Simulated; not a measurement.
# C6H6O3: results and run times by method

C6H6O3 has 15 atoms, and is taken here with a charge of −1 and with spin multiplicity 2. A run at the RPA@PBE0/def2-TZVP level (315 basis functions) finished in 8.5 s, on one NVIDIA H100 GPU and 2 threads of an AMD EPYC 7R13 (Zen 3).

Neighbour distances: C–O 1.21 to 1.42 Å, C–C 1.36 to 1.46 Å, C–H 1.08 to 1.09 Å. Single point, computed with an electronic-structure code. Settings: def2-TZVP (315 functions); unrestricted. RPA@PBE0 (9 frozen orbitals) took 8.5 s on one NVIDIA H100 GPU and 2 threads of an AMD EPYC 7R13 (Zen 3). Result: energy −457.66927 hartree, correlation energy −2.32529 hartree.

Another geometry was used too. Neighbour distances: C–O 1.21 to 1.43 Å, C–C 1.33 to 1.47 Å, C–H 1.06 to 1.18 Å. The geometry need not be a minimum. Single point with forces, run with an electronic-structure code. Settings: aug-cc-pVTZ (552 functions); unrestricted; no search from other starts. r²SCAN50-D3(BJ) took 40 s on one NVIDIA H100 GPU and 2 threads of an AMD EPYC 7R13 (Zen 3). Result: energy −457.67841 hartree.

The RPA@PBE0/def2-TZVP run was launched with `dft run in.yaml --threads 2 --pin off --events-out ev --progress --plain --max-ram 32768MiB --backend cuda --devices 0, --max-vram 18GiB`.

Times are wall-clock times, each measured once on a shared host, where other jobs can slow it. Other jobs may have used the GPU too. The times of the program are those of a development build of December 2026. Unless noted, its times include a search for a lower state from other starts. Results belong to these settings; their convergence is not shown here.
